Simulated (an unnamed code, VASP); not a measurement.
# The cost of calculations on Li8Nb8HO23

The system is a supercell of composition Li8Nb8HO23 with a charge of −1 per cell. A run at the HSE06 level (40 atoms, 1×1×1 shifted k mesh) took 48 s in the unnamed code, on 8 threads of an AMD EPYC 9R45 (Zen 5), building on an earlier run.

Cell: 40 atoms, edges of 5.550, 11.101 and 11.101 Å, angles of 55.7°, 10.90 Å³ per atom. Single points with forces, computed with the unnamed code. Settings: a 1×1×1 shifted k mesh; spin-polarised; total moment held. Each run used 8 threads of an AMD EPYC 9R45 (Zen 5).

| Method | Basis | Gap (eV) | Largest force (eV/Å) | Net moment (μB) | Wall time | Notes |
| --- | --- | --- | --- | --- | --- | --- |
| PBE | PAW (an earlier set), 550 eV | 0.23 | 0.018 | 2.00 | 4.2 s |  |
| r²SCAN | PAW (an earlier set), 500 eV | 0.35 | 0.292 | 2.00 | 8.5 s |  |
| HSE06 | PAW (an earlier set), 420 eV | 0.81 | 0.946 | 2.00 | 48 s | started from an earlier run; also populations, field gradients and analysis of states |

No ratio to PBE is drawn for r²SCAN or HSE06, since the runs differ in settings. At one k point in this cell, the results of HSE06 may be off.

Cell: 40 atoms, edges of 5.550, 11.101 and 11.101 Å, angles of 55.7°, 10.90 Å³ per atom. Its atoms' positions may differ from those above. Single points with forces and stress, run with VASP 6.6.1. Settings: plane waves to 520 eV with PAW (H, Li_sv, Nb_sv, O); a 1×1×1 shifted k mesh; no spin polarisation.

| Method | Largest force (eV/Å) | Hardware | Notes |
| --- | --- | --- | --- |
| PBE | 0.056 | 1 MPI rank, AMD EPYC 9R45 (Zen 5) |  |
| r²SCAN | 0.164 | 1 MPI rank, AMD EPYC 9R45 (Zen 5) | also fields on a grid |
| HSE06 | 0.585 | 1 MPI rank, Intel Xeon Platinum 8375C (Ice Lake) | PRECFOCK = Fast |

The HSE06 (unnamed code) run was launched with `dft run input.yaml --threads 8 --pin off --max-ram 18841MiB --backend cpu --events-out ev --progress --plain --runs-dir out`.

Times are wall-clock times, each measured once on a shared host, where other jobs can slow it. The times of the unnamed code are those of a development build of December 2026. With spin, its times can include a search for a lower state. Gaps lie between the cell's highest filled and lowest empty level on the k mesh. The 1×1×1 mesh is coarse, and a denser one would cost more. The results hold for the settings shown, and need not be converged.
